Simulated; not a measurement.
# Ba2PCl at 2 levels of theory: results, times and hardware

The system is a crystal of composition Ba2PCl. A relaxation of cell and atoms at the r²SCAN+rVV10 level (8 atoms, 6×6×2 k mesh) finished in 63 s, on 2 threads of an AMD EPYC 7R13 (Zen 3). Every run below took under five minutes.

Starting cell: 8 atoms, space group P6_3/mmc, edges of 4.484, 4.484 and 15.543 Å, angles of 90°, 90° and 120°, 33.83 Å³ per atom. Relaxation of cell and atoms, computed with an electronic-structure code. Settings: plane waves to 500 eV with PAW; a 6×6×2 k mesh; no spin polarisation. r²SCAN+rVV10 took 63 s on 2 threads of an AMD EPYC 7R13 (Zen 3). Result: relaxed volume 34.68 Å³/atom, gap 1.44 eV.

Starting cell: 16 atoms, space group P1, edges of 4.504, 9.082 and 15.574 Å, angles of 88.6°, 91.1° and 120.3°, 34.35 Å³ per atom. Relaxation of cell and atoms, run with an electronic-structure code. Settings: plane waves to 420 eV with PAW; a 4×4×2 k mesh; no spin polarisation. PBEsol took 76 s on one NVIDIA H100 GPU and 2 threads of an AMD EPYC 7R13 (Zen 3). Result: relaxed volume 33.83 Å³/atom, gap 1.23 eV.

The r²SCAN+rVV10 run was launched with `dft run input.yaml --threads 2 --pin off --max-ram 20275MiB --backend cpu --events-out ev --progress --plain --runs-dir out`.

Times are wall-clock times, each measured once on a shared host, where other jobs can slow it. Other jobs may have used the GPU too. The program was a development build of December 2026, and later builds may differ in speed. Gaps are read on the k mesh, which can miss the band edges. Results belong to these settings; their convergence is not shown here.
